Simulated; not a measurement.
# How long does HSE06 take for Ga32SiP31?

The system is a supercell of composition Ga32SiP31. A run at the HSE06 level (64 atoms, 1×1×1 shifted k mesh) finished in 73 s, on one NVIDIA GB300 GPU and 8 threads of an Arm Neoverse V2. Every run below took under five minutes.

Cell: 64 atoms, edges of 10.877 Å, angles of 90°, 20.11 Å³ per atom. Single point with forces, populations and analysis of states, computed with an electronic-structure code. Settings: plane waves to 420 eV with PAW; a 1×1×1 shifted k mesh; spin-polarised; symmetry off. HSE06 took 73 s on one NVIDIA GB300 GPU and 8 threads of an Arm Neoverse V2. Result: largest force 0.294 eV/Å.

At one k point in this cell, the results of HSE06 may be off.

Starting cell: 64 atoms, edges of 10.877 Å, angles of 90°, 20.11 Å³ per atom. Its atoms' positions may differ from those above. Relaxation of the atoms, run with an electronic-structure code. Further output: populations. Settings: plane waves to 420 eV with PAW; a 1×1×1 shifted k mesh; spin-polarised; symmetry off. PBEsol took 11 s on one NVIDIA GB300 GPU and 8 threads of an Arm Neoverse V2. Result: gap 0.07 eV, net moment 0.99 μB.

The HSE06 run was launched with `dft run in.yaml --threads 8 --pin off --max-ram 118750MiB --runs-dir r --events-out ev --progress --plain --backend cuda --devices 0,`.

Each time is the wall time of a single run on a shared host, where other jobs can slow it. Other jobs may have used the GPU too. The times of the program are those of a development build of December 2026. With spin, its times can include a search for a lower state. Gaps lie between the cell's highest filled and lowest empty level on the k mesh. Results belong to these settings; their convergence is not shown here.
